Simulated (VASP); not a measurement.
Timings for YSi27C26: PBE and r²SCAN

The system is a supercell of composition YSi27C26 with a charge of −1 per cell. A run at the r²SCAN level (54 atoms, 3×3×3 k mesh) took 4.4 min in VASP, on one NVIDIA H100 GPU and 1 MPI rank on an AMD EPYC 7R13 (Zen 3).

Cell: 54 atoms, edges of 9.245 Å, angles of 60°, 10.35 Å³ per atom. Single points with forces and stress, computed with VASP 6.6.1. Settings: a 3×3×3 k mesh; no spin polarisation.

Method  Basis                      Largest force (eV/Å)  Wall time  Hardware                                             Notes
PBE     PAW (C, Si, Y_sv), 520 eV  0.026                 12 min     1 MPI rank, Intel Xeon Platinum 8375C (Ice Lake)     also fields on a grid
r²SCAN  PAW (C, Si, Y_sv), 580 eV  0.157                 4.4 min    1 × NVIDIA H100 + 1 MPI rank, AMD EPYC 7R13 (Zen 3)  also field gradients

No ratio is drawn from the two times, since the runs differ in hardware and settings. The time of r²SCAN includes a first step with PBE, which took 88 s. A busy host probably lengthened the run of r²SCAN.

Each step of the r²SCAN run was launched with:
    mpirun -np 1 vasp_std > vasp.out

Times are wall-clock times, each measured once on a host shared with other jobs, which makes it rough. Other jobs may have used the GPU too. Results belong to these settings; their convergence is not shown here.
